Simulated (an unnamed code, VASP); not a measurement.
How long does r²SCANh take for Sn15Se16?

The system is a supercell of composition Sn15Se16 with a charge of −1 per cell. A run at the r²SCANh level (31 atoms, 1×1×1 k mesh) took 24 min in VASP, on one NVIDIA H100 GPU and 4 MPI ranks on an AMD EPYC 7R13 (Zen 3).

Cell: 31 atoms, edges of 11.812, 8.416 and 9.117 Å, angles of 90°, 29.24 Å³ per atom. Single points with forces, stress and populations, computed with VASP 6.6.1. Settings: a 1×1×1 k mesh; spin-polarised; total moment held.

Method   Basis                   Largest force (eV/Å)  Net moment (μB)  Wall time  Hardware                                              Notes
PBE      PAW (Se, Sn_d), 400 eV  0.025                 1.00             7.0 min    1 MPI rank, virtual AMD Turin
r²SCANh  PAW (Se, Sn_d), 440 eV  0.324                 1.00             24 min     1 × NVIDIA H100 + 4 MPI ranks, AMD EPYC 7R13 (Zen 3)  PRECFOCK = Fast

No ratio is drawn from the two times, since the runs differ in hardware and settings. The time of r²SCANh includes a first step with PBE, which took 4.9 min. A busy host probably lengthened the runs of PBE and r²SCANh.

Cell: 31 atoms, edges of 11.812, 8.416 and 9.117 Å, angles of 90°, 29.24 Å³ per atom. Its atoms' positions may differ from those above. Single points with forces, computed with the unnamed code. Settings: spin-polarised; total moment held. Hardware for each run: one NVIDIA H100 GPU and 2 threads of an AMD EPYC 7R13 (Zen 3).

Method  Basis                         k mesh         Gap (eV)  Largest force (eV/Å)  Net moment (μB)
PBE     PAW (an earlier set), 420 eV  2×2×2 shifted  0.09      0.353                 1.00
r²SCAN  PAW (an earlier set), 500 eV  1×1×1 shifted  0.40      0.304                 1.00

Each step of the r²SCANh run was launched with:
    mpirun -np 4 vasp_gam > vasp.out

Each time is the wall time of a single run on a host shared with other jobs, which makes it rough. Other jobs may have used the GPU too. The unnamed code was a development build of December 2026. Gaps lie between the cell's highest filled and lowest empty level on the k mesh. The 1×1×1 mesh is coarse, and a denser one would cost more. The results hold for the settings shown, and need not be converged.
